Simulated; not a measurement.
The cost of calculations on C6H6N

C6H6N has 13 atoms, and is taken here with a charge of +1 and with spin multiplicity 1. A run at the B2PLYP/def2-TZVPP level took 15 s, on 4 threads of an Arm Neoverse N1. Every run below took under a minute.

Neighbour distances: C–N 1.30 to 1.37 Å, C–C 1.37 to 1.42 Å, C–H 1.08 to 1.09 Å. Single points, computed with an electronic-structure code. Settings: def2-TZVPP. Hardware for each run: 4 threads of an Arm Neoverse N1.

Method     Energy (hartree)  Wall time  Notes
LDA        −284.18359        3.3 s
PBE-D4     −286.42209        5.9 s
r²SCAN-D4  −286.61176        9.9 s
B3LYP-D4   −286.80208        6.6 s
PBE0-D4    −286.43968        5.9 s
ωB97M-V    −286.65981        18 s
B2PLYP     −286.53061        15 s       7 frozen orbitals

With matching settings and hardware, r²SCAN-D4 took about 1.7 times as long as PBE-D4, ωB97M-V about 3.1 times and B2PLYP about 2.6 times.

The B2PLYP run was launched with:
    dft run input.yaml --threads 4 --pin off --max-ram 10240MiB --backend cpu --events-out ev --progress --plain --runs-dir out

Each time is the wall time of a single run on a shared host, where other jobs can slow it. The times of the program are those of a development build of December 2026. Unless noted, its times include a search for a lower state from other starts. Results belong to these settings; their convergence is not shown here.
